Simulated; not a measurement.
# How long does PBE0 take for Al6N7H20?

Al6N7H20 has 33 atoms, and is taken here with a charge of +2 and with spin multiplicity 2. A run at the PBE0-D4/def2-TZVP level (559 basis functions) needed 4.6 s, on one NVIDIA H100 GPU and 2 threads of an AMD EPYC 7R13 (Zen 3), building on an earlier run. Every run below took under ten seconds.

Neighbour distances: Al–N 1.93 to 1.97 Å, Al–H 1.58 to 1.89 Å, N–H 1.04 Å. Single points, computed with an electronic-structure code. Settings: def2-TZVP (559 functions); unrestricted; no search from other starts; density fitting; started from an earlier run. Each run used one NVIDIA H100 GPU and 2 threads of an AMD EPYC 7R13 (Zen 3).
- PBE-D4: 4.7 s; energy −1848.80183 hartree
- PBE0-D4: 4.6 s; energy −1848.97788 hartree

No ratio is drawn from the two times, because of a start from an earlier run.

The PBE0-D4 run was launched with `dft run in.yaml --threads 2 --pin off --events-out ev --progress --plain --max-ram 22528MiB --backend cuda --devices 0, --max-vram 18GiB`.

Each time is the wall time of a single run on a shared host, where other jobs can slow it. Other jobs may have used the GPU too. The times of the program are those of a development build of December 2026. Results belong to these settings; their convergence is not shown here.
